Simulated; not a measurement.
# BSi16C16 at 2 levels of theory: results, times and hardware

The system is a supercell of composition BSi16C16 with a charge of +2 per cell. A run at the HSE06 level (33 atoms, 1×1×1 shifted k mesh) needed 7.6 s, on one NVIDIA H100 GPU and 4 threads of an AMD EPYC 7R13 (Zen 3).

Cell: 33 atoms, edges of 6.156, 6.156 and 10.076 Å, angles of 90°, 90° and 120°, 10.02 Å³ per atom. Single points with forces, populations and analysis of states, run with an electronic-structure code. Settings: a 1×1×1 shifted k mesh; spin-polarised; symmetry off.
- r²SCAN (plane waves to 500 eV with PAW): 20 s on 4 threads of an AMD EPYC 7R13 (Zen 3); gap 1.50 eV, largest force 0.211 eV/Å, net moment 1.00 μB
- HSE06 (plane waves to 420 eV with PAW): 7.6 s on one NVIDIA H100 GPU and 4 threads of an AMD EPYC 7R13 (Zen 3); largest force 0.151 eV/Å

No ratio is drawn from the two times, since the runs differ in hardware and settings. At one k point in this cell, the results of HSE06 may be off.

The HSE06 run was launched with `dft run in.yaml --threads 4 --pin off --max-ram 42750MiB --runs-dir r --events-out ev --progress --plain --backend cuda --devices 0, --max-vram 37GiB`.

Times are wall-clock times, each measured once on a shared host, where other jobs can slow it. Other jobs may have used the GPU too. The program was a development build of December 2026, and later builds may differ in speed. With spin, its times can include a search for a lower state. Gaps lie between the cell's highest filled and lowest empty level on the k mesh. The 1×1×1 mesh is coarse, and a denser one would cost more. Results belong to these settings; their convergence is not shown here.
